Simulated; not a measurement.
CH2GeNSb at 2 levels of theory: results, times and hardware

CH2GeNSb (SMILES C=[N][Ge]#[Sb]) has 6 atoms, and is taken here as neutral and with spin multiplicity 1. A run at the r²SCAN-D4/def2-SVP level (96 basis functions) needed 6.0 s, on 1 thread of an Intel Xeon Platinum 8488C (Sapphire Rapids). Every run below took under ten seconds.

Neighbour distances: Ge–Sb 2.65 Å, Ge–N 1.73 Å, C–N 1.26 Å, C–H 1.09 Å. Single points, computed with an electronic-structure code. Hardware for each run: 1 thread of an Intel Xeon Platinum 8488C (Sapphire Rapids).

Method     Basis                    Energy (hartree)  Wall time  Notes
r²SCAN-D4  def2-SVP (96 functions)  −2410.94295       6.0 s      no search from other starts; core potential
HF         STO-3G (57 functions)    −8395.33360       2.5 s

No ratio is drawn from the two times, since the runs differ in settings.

The r²SCAN-D4/def2-SVP run was launched with:
    dft run input.yaml --threads 1 --pin off --max-ram 2610MiB --events-out events.jsonl --progress --plain --runs-dir runs

Times are wall-clock times, each measured once on a host shared with other jobs, which makes it rough. The program was a development build of December 2026, and later builds may differ in speed. Unless noted, its times include a search for a lower state from other starts. Results belong to these settings; their convergence is not shown here.
